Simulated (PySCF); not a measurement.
# How long does B3LYP take for C4H3BrN2Se?

C4H3BrN2Se (SMILES [SeH]c1cc(Br)ncn1) has 11 atoms, and is taken here as neutral and with spin multiplicity 1. A run at the B3LYP/def2-SVP level (163 basis functions) needed 10 s in PySCF, on 1 thread of an Arm Neoverse V2. Every run below took under a minute.

Neighbour distances include: C–Br 1.90 Å, C–Se 1.88 Å, C–N 1.32 to 1.33 Å, C–C 1.38 to 1.39 Å. NMR calculation, run with PySCF 2.14.0 (with in-house routines). Settings: pcSseg-1 (199 functions); density fitting; continuum solvent, benzene. WP04 took 27 s on 1 thread of an Arm Neoverse V2. Result: mean C shielding 8.8 ppm, mean H shielding 25.37 ppm, HOMO–LUMO gap 4.62 eV.

The geometry is the same as above. Single point, computed with PySCF 2.14.0 (with in-house routines). Settings: def2-SVP (163 functions); density fitting; continuum solvent, benzene. B3LYP took 10 s on 1 thread of an Arm Neoverse V2. Result: energy −5238.69282 hartree, HOMO–LUMO gap 5.28 eV, dipole 2.56 D.

Times are wall-clock times, each measured once on a host shared with other jobs, which makes it rough. Results belong to these settings; their convergence is not shown here.
